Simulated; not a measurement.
# NaGaH2 at 6 levels of theory: results, times and hardware

NaGaH2 (SMILES [Na][GaH2]) has 4 atoms, and is taken here as neutral and with spin multiplicity 1. A run at the CCSD(T)/def2-TZVPP level (108 basis functions) took 7.0 s, on 2 threads of an Arm Neoverse V1. Every run below took under ten seconds.

Neighbour distances: Na–Ga 2.82 Å, Ga–H 1.61 Å. Single points, computed with an electronic-structure code. Settings: def2-TZVPP (108 functions). Each one ran with 2 threads of an Arm Neoverse V1.

| Method | Energy (hartree) | Correlation energy (hartree) | HOMO–LUMO gap (eV) | Wall time | Notes |
| --- | --- | --- | --- | --- | --- |
| PBE-D4 | −2087.90761 | – | – | 1.2 s |  |
| r²SCAN-D4 | −2088.27278 | – | – | 2.3 s |  |
| B3LYP-D4 | −2088.39308 | – | – | 1.6 s |  |
| PBE0-D4 | −2087.96142 | – | 3.31 | 1.3 s |  |
| ωB97M-V | −2088.18907 | – | – | 6.0 s |  |
| CCSD(T) | −2086.67206 | −0.43606 | – | 7.0 s | 10 frozen orbitals |

With matching settings and hardware, r²SCAN-D4 took about 1.9 times as long as PBE-D4, ωB97M-V about 4.8 times and CCSD(T) about 5.6 times.

The CCSD(T) run was launched with `dft run in.yaml --threads 2 --pin off --events-out ev --progress --plain --max-ram 4352MiB`.

Each time is the wall time of a single run on a host shared with other jobs, which makes it rough. The program was a development build of December 2026, and later builds may differ in speed. Unless noted, its times include a search for a lower state from other starts. The results hold for the settings shown, and need not be converged.
